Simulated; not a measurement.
GaBGeH2Cl at 3 levels of theory: results, times and hardware

GaBGeH2Cl (SMILES [BH2]1->[Ga][Cl]->[Ge]1) has 6 atoms, and is taken here as neutral and with spin multiplicity 2. A run at the CCSD(T)/def2-SVP level (106 basis functions) finished in 41 s, on 2 threads of an Intel Xeon Platinum 8488C (Sapphire Rapids).

Neighbour distances include: Ge–Cl 2.42 Å, Ga–Cl 2.54 Å, B–Ge 2.06 Å, Ga–B 2.31 Å. Single points, run with an electronic-structure code. Settings: unrestricted. Hardware for each run: 2 threads of an Intel Xeon Platinum 8488C (Sapphire Rapids).

Method   Basis                       Energy (hartree)  Correlation energy (hartree)  Dipole (D)  Wall time  Notes
PBE0     def2-TZVPD (209 functions)  −4487.44805       –                             1.25        23 s       also forces
MP2      def2-TZVPP (197 functions)  −4484.72179       −0.72656                      –           20 s       24 frozen orbitals
CCSD(T)  def2-SVP (106 functions)    −4483.96728       −0.67086                      –           41 s       24 frozen orbitals

No ratio to PBE0/def2-TZVPD is drawn for MP2/def2-TZVPP or CCSD(T)/def2-SVP, since the runs differ in settings. ⟨S²⟩ of the unrestricted determinant reaches 0.96, against 0.75 for a pure spin state.

The CCSD(T)/def2-SVP run was launched with:
    dft run input.yaml --threads 2 --pin off --max-ram 4350MiB --events-out events.jsonl --progress --plain --runs-dir runs

Each time is the wall time of a single run on a shared host, where other jobs can slow it. The times of the program are those of a development build of December 2026. Unless noted, its times include a search for a lower state from other starts. Results belong to these settings; their convergence is not shown here.
